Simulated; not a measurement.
# How long does B3LYP take for Si2H5OF3?

Si2H5OF3 has 11 atoms, and is taken here as neutral and with spin multiplicity 1. A geometry optimisation at the B3LYP-D4/def2-SVP level (117 basis functions) needed 47 s, on 4 threads of an Arm Neoverse V1. Every run below took under a minute.

Neighbour distances at the start: Si–F 1.60 to 1.61 Å, Si–O 1.69 Å, Si–H 1.46 to 1.49 Å, O–H 0.98 Å. No bond of normal length joins SiHF3 and SiH4O, which come within 1.87 Å. Geometry optimisation, computed with an electronic-structure code. Settings: def2-SVP (117 functions). B3LYP-D4 took 47 s on 4 threads of an Arm Neoverse V1. Result: energy −956.53161 hartree, dipole 2.43 D.

Neighbour distances at the start: Si–F 1.61 to 1.62 Å, Si–O 1.70 Å, Si–H 1.47 to 1.51 Å, O–H 0.99 Å. No bond of normal length joins SiHF3 and SiH4O, which come within 1.87 Å. Geometry optimisation, computed with an electronic-structure code. Settings: def2-SVP (117 functions). PBE took 23 s on 4 threads of an Arm Neoverse V2. Result: energy −955.79815 hartree, dipole 2.48 D.

The B3LYP-D4 run was launched with `dft run input.yaml --threads 4 --pin off --max-ram 5120MiB --backend cpu --events-out ev --progress --plain --runs-dir out`.

Each time is the wall time of a single run on a host shared with other jobs, which makes it rough. The program was a development build of December 2026, and later builds may differ in speed. Unless noted, its times include a search for a lower state from other starts. Results belong to these settings; their convergence is not shown here.
